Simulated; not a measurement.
# Timings for CH3FOSi: r²SCAN and PBE0

CH3FOSi (SMILES C[Si](=O)F) has 7 atoms, and is taken here as neutral and with spin multiplicity 3, which need not be its ground state. A run at the PBE0/def2-TZVPD level (187 basis functions) needed 3.1 min, on 1 thread of an AMD EPYC (Zen 3). Every run below took under five minutes.

Neighbour distances: Si–F 1.60 Å, Si–O 1.52 Å, Si–C 1.86 Å, C–H 1.09 to 1.10 Å. Single point, computed with an electronic-structure code. Settings: def2-TZVPD (187 functions); unrestricted. PBE0 took 3.1 min on 1 thread of an AMD EPYC (Zen 3). Result: energy −504.12579 hartree.

Another geometry was used too. Neighbour distances: Si–F 1.61 Å, Si–O 1.50 Å, Si–C 1.88 Å, C–H 1.09 Å. Single point, computed with an electronic-structure code. Settings: def2-SVP (75 functions); unrestricted; no search from other starts. r²SCAN-D4 took 16 s on 1 thread of an AMD EPYC (Zen 3). Result: energy −503.95424 hartree.

The PBE0/def2-TZVPD run was launched with `dft run input.yaml --threads 1 --pin off --max-ram 2610MiB --events-out events.jsonl --progress --plain --runs-dir runs`.

Each time is the wall time of a single run on a host shared with other jobs, which makes it rough. The times of the program are those of a development build of December 2026. Unless noted, its times include a search for a lower state from other starts. The results hold for the settings shown, and need not be converged.
